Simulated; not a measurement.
# What PBE and CCSD(T) cost for BNHO

BNHO (SMILES [NH-]B=O) has 4 atoms, and is taken here with a charge of −1 and with spin multiplicity 1. A run at the CCSD(T)/def2-TZVPPD level (131 basis functions) needed 69 s, on 2 threads of an Intel Xeon at 2.5 GHz.

Neighbour distances: B–O 1.25 Å, B–N 1.37 Å, N–H 0.97 Å. The geometry need not be a minimum. Single points with forces, computed with an electronic-structure code. Settings: def2-TZVPPD (131 functions). Each run used 2 threads of an Intel Xeon at 2.5 GHz.

| Method | Energy (hartree) | Correlation energy (hartree) | HOMO–LUMO gap (eV) | Wall time | Notes |
| --- | --- | --- | --- | --- | --- |
| PBE-D4 | −155.41894 | – | – | 2.0 s |  |
| r²SCAN-D4 | −155.51242 | – | – | 2.5 s |  |
| PBE0-D4 | −155.41507 | – | 4.63 | 2.3 s |  |
| ωB97M-V | −155.55116 | – | – | 5.5 s |  |
| CCSD(T) | −155.29636 | −0.57468 | – | 69 s | 3 frozen orbitals |

With matching settings and hardware, r²SCAN-D4 took about 1.3 times as long as PBE-D4, ωB97M-V about 2.8 times and CCSD(T) about 35 times.

The CCSD(T) run was launched with `dft run in.yaml --threads 2 --pin off --events-out ev --progress --plain --max-ram 3481MiB`.

Each time is the wall time of a single run on a host shared with other jobs, which makes it rough. The times of the program are those of a development build of December 2026. Unless noted, its times include a search for a lower state from other starts. The results hold for the settings shown, and need not be converged.
